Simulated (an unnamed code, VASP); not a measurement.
# SrGa4 at 3 levels of theory: results, times and hardware

The system is a crystal of composition SrGa4.

Starting cell: 5 atoms, space group I4/mmm, edges of 6.225 Å, angles of 138.2°, 138.2° and 60.6°, 21.19 Å³ per atom. Relaxations of cell and atoms, run with the unnamed code. Settings: no spin polarisation. Each one ran with 2 threads of an Arm Neoverse V1.
- PBE (plane waves to 420 eV with PAW (an earlier set); 8×8×8 mesh): 33 s; relaxed volume 21.83 Å³/atom, no gap
- PBE (plane waves to 420 eV with PAW; 10×10×10 mesh; also fields on a grid): 63 s; relaxed volume 21.83 Å³/atom, no gap
- PBEsol (plane waves to 420 eV with PAW (an earlier set); 8×8×8 mesh): 37 s; relaxed volume 20.56 Å³/atom, no gap

No ratio to PBE (8×8×8 mesh) is drawn for PBE (10×10×10 mesh) or PBEsol, because of different settings or possibly different numbers of steps.

Another cell: 5 atoms, space group I4/mmm, edges of 4.437, 4.437 and 6.186 Å, angles of 69°, 69° and 90°, 20.99 Å³ per atom. Single point with forces, stress and fields on a grid, computed with VASP 6.6.1. Settings: plane waves to 550 eV with PAW (Ga_d, Sr_sv); a 6×6×6 k mesh; no spin polarisation. r²SCAN result: no gap, pressure 0.1 GPa.

r²SCAN includes a first step with PBE.

Each step of the r²SCAN run was launched with `mpirun -np 1 vasp_std > vasp.out`.

Each time is the wall time of a single run on a shared host, where other jobs can slow it. The times of the unnamed code are those of a development build of December 2026. Results belong to these settings; their convergence is not shown here.
